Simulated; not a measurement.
# InBH3O: results and run times by method

InBH3O has 6 atoms, and is taken here with a charge of +1 and with spin multiplicity 1. A run at the CCSD(T)/def2-TZVPP level (154 basis functions) took 2.1 min, on 1 thread of an AMD EPYC (Zen 3). Every run below took under five minutes.

Neighbour distances: In–O 2.55 Å, B–O 1.37 Å, O–H 0.97 Å, B–H 1.20 to 1.21 Å. Single points, computed with an electronic-structure code. Settings: core potential. Each one ran with 1 thread of an AMD EPYC (Zen 3).
- PBE0 (def2-TZVPD, 160 functions; also forces): 15 s; energy −291.76156 hartree, HOMO–LUMO gap 7.08 eV
- CCSD(T) (def2-TZVPP, 154 functions; 6 frozen orbitals): 2.1 min; energy −291.03926 hartree, correlation energy −0.62680 hartree

No ratio is drawn from the two times, since the runs differ in settings.

Another geometry was used too. Neighbour distances: In–O 2.52 Å, B–O 1.35 Å, O–H 0.96 Å, B–H 1.17 to 1.18 Å. Single point, run with an electronic-structure code. Settings: def2-SVP (69 functions); no search from other starts; core potential. r²SCAN-D4 took 3.6 s on 1 thread of an AMD EPYC (Zen 3). Result: energy −291.76498 hartree.

The CCSD(T)/def2-TZVPP run was launched with `dft run input.yaml --threads 1 --pin off --max-ram 2610MiB --events-out events.jsonl --progress --plain --runs-dir runs`.

Each time is the wall time of a single run on a shared host, where other jobs can slow it. The times of the program are those of a development build of December 2026. Unless noted, its times include a search for a lower state from other starts. Results belong to these settings; their convergence is not shown here.
